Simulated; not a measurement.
# How long does HSE06 take for GaSi11HO24?

The system is a supercell of composition GaSi11HO24 with a charge of −1 per cell. A run at the HSE06 level (37 atoms, 1×1×1 shifted k mesh) took 84 s, on 8 threads of an Arm Neoverse V1, building on an earlier run. Every run below took under five minutes.

Cell: 37 atoms, edges of 7.454, 7.454 and 10.042 Å, angles of 70.3°, 70.3° and 71.4°, 13.00 Å³ per atom. Single points with forces, computed with an electronic-structure code. Settings: a 1×1×1 shifted k mesh; spin-polarised; total moment held. Hardware for each run: 8 threads of an Arm Neoverse V1.

| Method | Basis | Gap (eV) | Largest force (eV/Å) | Net moment (μB) | Wall time | Notes |
| --- | --- | --- | --- | --- | --- | --- |
| LDA | PAW (an earlier set), 420 eV | 2.20 | 0.409 | 1.00 | 9.2 s |  |
| PBE | PAW (an earlier set), 550 eV | 3.14 | 0.022 | 1.00 | 14 s |  |
| r²SCAN | PAW (an earlier set), 500 eV | 3.88 | 0.346 | 1.00 | 20 s |  |
| HSE06 | PAW (an earlier set), 420 eV | 4.98 | 0.468 | 1.00 | 84 s | started from an earlier run; also populations, field gradients and analysis of states |

No ratio to PBE is drawn for r²SCAN or HSE06, since the runs differ in settings. From LDA to HSE06 the gap goes from 2.20 to 4.98 eV.

The HSE06 run was launched with `dft run input.yaml --threads 8 --pin off --max-ram 18841MiB --backend cpu --events-out ev --progress --plain --runs-dir out`.

Times are wall-clock times, each measured once on a host shared with other jobs, which makes it rough. The times of the program are those of a development build of December 2026. With spin, its times can include a search for a lower state. Gaps lie between the cell's highest filled and lowest empty level on the k mesh. The 1×1×1 mesh is coarse, and a denser one would cost more. Results belong to these settings; their convergence is not shown here.
